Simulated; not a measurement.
How long does B97 take for C2H5NS?

C2H5NS has 9 atoms, and is taken here with a charge of +1 and with spin multiplicity 2. A run at the B97/def2-mTZVPP level (114 basis functions) finished in 8.0 s, on 2 threads of an Arm Neoverse V1. Every run below took under a minute.

Neighbour distances include: C–S 1.82 Å, C–N 1.26 Å, C–C 1.49 Å, S–H 1.34 Å. Single point with forces, run with an electronic-structure code. Settings: def2-mTZVPP (114 functions); unrestricted; scalar-relativistic. B97 took 8.0 s on 2 threads of an Arm Neoverse V1. Result: energy −532.77713 hartree.

Another geometry was used too. Neighbour distances include: C–S 1.88 Å, C–N 1.23 Å, C–C 1.47 Å, S–H 1.28 Å. The geometry need not be a minimum. Single point, run with an electronic-structure code. Settings: x2c-TZVPPall (205 functions); unrestricted; density fitting. HF took 15 s on 2 threads of an Arm Neoverse V1. Result: energy −531.49351 hartree.

The B97/def2-mTZVPP run was launched with:
    dft run in.yaml --threads 2 --pin off --events-out ev --progress --plain --max-ram 4352MiB

Times are wall-clock times, each measured once on a host shared with other jobs, which makes it rough. The times of the program are those of a development build of December 2026. Unless noted, its times include a search for a lower state from other starts. The results hold for the settings shown, and need not be converged.
